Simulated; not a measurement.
# MoH5O5F at 8 levels of theory: results, times and hardware

MoH5O5F has 12 atoms, and is taken here with a charge of +1 and with spin multiplicity 2. A run at the CCSD(T)/def2-TZVPP level (312 basis functions) needed 4.5 min, on one NVIDIA H100 GPU and 2 threads of an AMD EPYC 7R13 (Zen 3). Every run below took under five minutes.

Neighbour distances: Mo–F 1.93 Å, Mo–O 1.85 to 1.93 Å, O–H 0.96 Å. Single points, computed with an electronic-structure code. Settings: unrestricted; core potential. Hardware for each run: one NVIDIA H100 GPU and 2 threads of an AMD EPYC 7R13 (Zen 3).

| Method | Basis | Energy (hartree) | Correlation energy (hartree) | Wall time | Notes |
| --- | --- | --- | --- | --- | --- |
| PBE-D4 | def2-TZVPP (312 functions) | −546.79212 | – | 16 s |  |
| r²SCAN-D4 | def2-TZVPP (312 functions) | −547.04511 | – | 24 s |  |
| B3LYP-D4 | def2-TZVPP (312 functions) | −547.22068 | – | 17 s |  |
| PBE0-D4 | def2-TZVPP (312 functions) | −546.67075 | – | 25 s |  |
| ωB97M-V | def2-TZVPP (312 functions) | −546.91867 | – | 32 s |  |
| B2PLYP | def2-TZVPP (312 functions) | −546.79494 | – | 14 s | 6 frozen orbitals |
| MP2 | def2-QZVPP (573 functions) | −546.28052 | −2.14832 | 1.7 min | 6 frozen orbitals |
| CCSD(T) | def2-TZVPP (312 functions) | −546.20174 | −2.09838 | 4.5 min | 6 frozen orbitals |

No ratio to PBE-D4/def2-TZVPP is drawn for the higher levels, because of different settings or searches for a lower state. ⟨S²⟩ of the unrestricted determinant reaches 1.34, against 0.75 for a pure spin state. The T1 diagnostic reaches 0.055, so coupled cluster is less dependable here than usual.

The CCSD(T)/def2-TZVPP run was launched with `dft run in.yaml --threads 2 --pin off --events-out ev --progress --plain --max-ram 32768MiB --backend cuda --devices 0, --max-vram 18GiB`.

Times are wall-clock times, each measured once on a host shared with other jobs, which makes it rough. Other jobs may have used the GPU too. The program was a development build of December 2026, and later builds may differ in speed. Unless noted, its times include a search for a lower state from other starts. Results belong to these settings; their convergence is not shown here.
